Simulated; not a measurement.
C2H7AlO2 at 12 levels of theory: results, times and hardware

C2H7AlO2 has 12 atoms, and is taken here as neutral and with spin multiplicity 1. A run at the CCSD(T)/def2-TZVPP level (264 basis functions) finished in 22 s, on 8 threads of an Intel Xeon 6975P-C (Granite Rapids). Every run below took under a minute.

Neighbour distances include: Al–O 1.69 to 1.70 Å, Al–C 1.93 Å, C–O 1.39 Å, O–H 0.95 Å. The geometry need not be a minimum. Single points, run with an electronic-structure code. Each run used 8 threads of an Intel Xeon 6975P-C (Granite Rapids).

Method     Basis                       Energy (hartree)  Correlation energy (hartree)  HOMO–LUMO gap (eV)  Wall time  Notes
BLYP-D4    def2-TZVPP (264 functions)  −473.47279        –                             –                   0.80 s
PBE-D4     def2-TZVPP (264 functions)  −473.11499        –                             –                   0.65 s
B97M-V     def2-TZVPP (264 functions)  −473.41929        –                             –                   2.0 s
r²SCAN-D4  def2-TZVPP (264 functions)  −473.37482        –                             –                   1.1 s
HF         STO-3G (36 functions)       −465.67368        –                             –                   0.10 s
B3LYP-D4   def2-TZVPP (264 functions)  −473.56799        –                             –                   0.85 s
PBE0-D4    def2-TZVPP (264 functions)  −473.15147        –                             8.00                0.95 s
ωB97M-V    def2-TZVPP (264 functions)  −473.41441        –                             –                   2.0 s
B2PLYP     def2-TZVPP (264 functions)  −473.23745        –                             –                   1.6 s      9 frozen orbitals
MP2        def2-QZVPP (508 functions)  −472.67649        −0.97789                      –                   7.0 s      9 frozen orbitals
RPA@PBE    def2-TZVPP (264 functions)  −473.09120        −1.46691                      –                   3.0 s      9 frozen orbitals
CCSD(T)    def2-TZVPP (264 functions)  −472.65775        −0.97804                      –                   22 s       9 frozen orbitals

With matching settings and hardware, B2PLYP/def2-TZVPP took about 0.80 times as long as B97M-V/def2-TZVPP, RPA@PBE/def2-TZVPP about 1.5 times and CCSD(T)/def2-TZVPP about 11 times. A ratio under one can come from fewer iterations or a quieter host. No ratio to B97M-V/def2-TZVPP is drawn for B3LYP-D4/def2-TZVPP, PBE0-D4/def2-TZVPP or MP2/def2-QZVPP, because of different settings or a very short run.

The CCSD(T)/def2-TZVPP run was launched with:
    dft run in.yaml --threads 8 --pin off --events-out ev --progress --plain --max-ram 19148MiB

Times are wall-clock times, each measured once on a host shared with other jobs, which makes it rough. The program was a development build of December 2026, and later builds may differ in speed. Unless noted, its times include a search for a lower state from other starts. Results belong to these settings; their convergence is not shown here.
